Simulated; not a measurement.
GeSeSO: results and run times by method

GeSeSO (SMILES O1[S+]=[Ge-][Se]1) has 4 atoms, and is taken here as neutral and with spin multiplicity 1. A run at the r²SCAN-D4/def2-SVP level (96 basis functions) finished in 1.8 s, on 2 threads of an Intel Xeon at 2.7 GHz. Every run below took under ten seconds.

Neighbour distances: Ge–Se 2.40 Å, Ge–S 2.24 Å, Se–O 1.86 Å, S–O 1.67 Å. Single points, computed with an electronic-structure code. Each one ran with 2 threads of an Intel Xeon at 2.7 GHz.

Method     Basis                    Energy (hartree)  Wall time  Notes
r²SCAN-D4  def2-SVP (96 functions)  −4951.15009       1.8 s      no search from other starts
HF         STO-3G (50 functions)    −4892.30844       0.73 s

No ratio is drawn from the two times, since the runs differ in settings.

The r²SCAN-D4/def2-SVP run was launched with:
    dft run input.yaml --threads 2 --pin off --max-ram 4350MiB --events-out events.jsonl --progress --plain --runs-dir runs

Times are wall-clock times, each measured once on a host shared with other jobs, which makes it rough. The program was a development build of December 2026, and later builds may differ in speed. Unless noted, its times include a search for a lower state from other starts. The results hold for the settings shown, and need not be converged.
